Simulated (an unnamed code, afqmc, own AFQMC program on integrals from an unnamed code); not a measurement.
# What PBE and CCSDT(Q) cost for CH2Ge

CH2Ge has 4 atoms, and is taken here as neutral and with spin multiplicity 1. A run at the CCSDT(Q)/cc-pVTZ level (101 basis functions) took 31 s in the unnamed code, on one NVIDIA H100 GPU and 2 threads of an AMD EPYC 7R13 (Zen 3).

Neighbour distances: Ge–C 1.90 Å, Ge–H 1.59 Å, C–H 1.09 Å. Single points, computed with the unnamed code.

| Method | Basis | Energy (hartree) | Correlation energy (hartree) | Dipole (D) | Wall time | Hardware | Notes |
| --- | --- | --- | --- | --- | --- | --- | --- |
| PBE | cc-pVTZ (101 functions) | −2115.83416 | – | – | 8.0 s | 1 thread, AMD EPYC 7R13 (Zen 3) | unrestricted |
| r²SCAN | cc-pVTZ (101 functions) | −2116.16747 | – | 0.62 | 27 s | 1 thread, AMD EPYC 7R13 (Zen 3) | unrestricted; also forces |
| HF | cc-pVTZ (101 functions) | −2114.31281 | – | – | 10 s | 1 thread, AMD EPYC 7R13 (Zen 3) | unrestricted |
| B3LYP | cc-pVTZ (101 functions) | −2116.25170 | – | – | 14 s | 1 thread, AMD EPYC 7R13 (Zen 3) | unrestricted |
| HSE06 | cc-pVTZ (101 functions) | −2115.88138 | – | – | 22 s | 1 thread, AMD EPYC 7R13 (Zen 3) | unrestricted |
| ωB97M-V | cc-pVTZ (101 functions) | −2116.05374 | – | 0.65 | 47 s | 1 thread, AMD EPYC 7R13 (Zen 3) | unrestricted; also forces |
| B2PLYP | cc-pVTZ (101 functions) | −2115.74435 | – | – | 19 s | 1 thread, AMD EPYC 7R13 (Zen 3) | 15 frozen orbitals; unrestricted |
| RPA@PBE | cc-pVTZ (101 functions) | −2114.71520 | −0.47330 | – | 11 s | 1 thread, AMD EPYC 7R13 (Zen 3) | 15 frozen orbitals; unrestricted |
| CCSD(T) | def2-TZVPP (107 functions) | −2114.54658 | −0.31202 | – | 18 s | 1 thread, AMD EPYC 7R13 (Zen 3) | 15 frozen orbitals |
| CCSD(T) | def2-QZVPP (206 functions) | −2114.60296 | −0.32487 | – | 30 s | 1 × NVIDIA H100 + 2 threads, AMD EPYC 7R13 (Zen 3) | 15 frozen orbitals |
| CCSDT(Q) | cc-pVTZ (101 functions) | −2114.59013 | −0.31776 | – | 31 s | 1 × NVIDIA H100 + 2 threads, AMD EPYC 7R13 (Zen 3) | 15 frozen orbitals |

No ratio to PBE/cc-pVTZ is drawn for the higher levels, because of different hardware or settings or searches for a lower state. ⟨S²⟩ of the unrestricted determinant reaches 1.25, against 0.00 for a pure spin state. The T1 diagnostic reaches 0.098, so coupled cluster is less dependable here than usual.

Another geometry was used too. Neighbour distances: Ge–C 1.70 Å, Ge–H 1.53 Å, C–H 1.08 Å. Single point, computed with afqmc (an in-house AFQMC program). Settings: cc-pVTZ (101 functions); 10 correlated electrons; integrals made beforehand. AFQMC/HF (phaseless, with the HF trial state; statistical error 1.21 millihartree) result: energy −2114.60216 hartree.

The CCSDT(Q)/cc-pVTZ run was launched with `dft run in.yaml --threads 2 --pin off --events-out ev --progress --plain --max-ram 24576MiB --backend cuda --devices 0, --max-vram 18GiB`.

Each time is the wall time of a single run on a shared host, where other jobs can slow it. Other jobs may have used the GPU too. The unnamed code was a development build of December 2026, and later builds may differ in speed. Unless noted, its times include a search for a lower state from other starts. Results belong to these settings; their convergence is not shown here.
